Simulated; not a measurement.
# Timings for CHClGe2: HF and r²SCAN

CHClGe2 (SMILES [Cl][Ge]1=[Ge]=[CH]1) has 5 atoms, and is taken here as neutral and with spin multiplicity 3, which need not be its ground state. A run at the r²SCAN-D4/def2-SVP level (101 basis functions) finished in 2.5 s, on 2 threads of an Intel Xeon 6975P-C (Granite Rapids). Every run below took under ten seconds.

Neighbour distances: Ge–Ge 2.64 Å, Ge–Cl 2.20 Å, Ge–C 1.89 to 1.99 Å, C–H 1.08 Å. Single points, run with an electronic-structure code. Settings: unrestricted. Each run used 2 threads of an Intel Xeon 6975P-C (Granite Rapids).
- r²SCAN-D4 (def2-SVP, 101 functions; no search from other starts): 2.5 s; energy −4652.10077 hartree
- HF (STO-3G, 51 functions): 1.6 s; energy −4595.98971 hartree

No cost ratio is given, since the runs differ in settings.

The r²SCAN-D4/def2-SVP run was launched with `dft run input.yaml --threads 2 --pin off --max-ram 4350MiB --events-out events.jsonl --progress --plain --runs-dir runs`.

Times are wall-clock times, each measured once on a shared host, where other jobs can slow it. The times of the program are those of a development build of December 2026. Unless noted, its times include a search for a lower state from other starts. The results hold for the settings shown, and need not be converged.
